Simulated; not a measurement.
# Timings for CH5GaO2: SVWN5 and revPBE0

CH5GaO2 has 9 atoms, and is taken here with a charge of −1 and with spin multiplicity 2. A run at the revPBE0/6-31G level (64 basis functions) took 3.1 s, on 2 threads of an AMD EPYC 7R13 (Zen 3).

Neighbour distances include: Ga–O 1.77 to 1.79 Å, C–O 1.41 Å, Ga–H 1.55 Å, O–H 0.96 Å. Single point, computed with an electronic-structure code. Settings: 6-31G (64 functions); unrestricted. revPBE0 took 3.1 s on 2 threads of an AMD EPYC 7R13 (Zen 3). Result: energy −2115.77894 hartree.

Another geometry was used too. Neighbour distances include: Ga–O 1.86 to 1.88 Å, C–O 1.48 Å, Ga–H 1.62 Å, O–H 1.01 Å. The geometry need not be a minimum. Single point with forces, computed with an electronic-structure code. Settings: 6-31G (64 functions); unrestricted; no search from other starts; scalar-relativistic. SVWN5 took 1.1 s on 2 threads of an AMD EPYC 7R13 (Zen 3). Result: energy −2126.82414 hartree.

The revPBE0 run was launched with `dft run in.yaml --threads 2 --pin off --events-out ev --progress --plain --max-ram 32768MiB --backend cpu`.

Each time is the wall time of a single run on a host shared with other jobs, which makes it rough. The times of the program are those of a development build of December 2026. Unless noted, its times include a search for a lower state from other starts. Results belong to these settings; their convergence is not shown here.
